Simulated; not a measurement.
# Timings for C2H10InNO: HF and r²SCAN

C2H10InNO (SMILES CC[NH2+][InH2-][OH]) has 15 atoms, and is taken here as neutral and with spin multiplicity 1. A run at the r²SCAN-D4/def2-SVP level (132 basis functions) took 3.6 s, on 2 threads of an Arm Neoverse V1.

Neighbour distances include: In–O 1.97 Å, In–N 2.31 Å, C–N 1.46 Å, C–C 1.52 Å. Single points, computed with an electronic-structure code. Each run used 2 threads of an Arm Neoverse V1.

| Method | Basis | Energy (hartree) | HOMO–LUMO gap (eV) | Wall time | Notes |
| --- | --- | --- | --- | --- | --- |
| r²SCAN-D4 | def2-SVP (132 functions) | −402.12694 | 5.40 | 3.6 s | no search from other starts; core potential |
| HF | STO-3G (57 functions) | −5891.11210 | – | 0.60 s |  |

No ratio is drawn from the two times, since the runs differ in settings.

The r²SCAN-D4/def2-SVP run was launched with `dft run input.yaml --threads 2 --pin off --max-ram 6090MiB --events-out events.jsonl --progress --plain --runs-dir runs`.

Times are wall-clock times, each measured once on a shared host, where other jobs can slow it. The times of the program are those of a development build of December 2026. Unless noted, its times include a search for a lower state from other starts. Results belong to these settings; their convergence is not shown here.
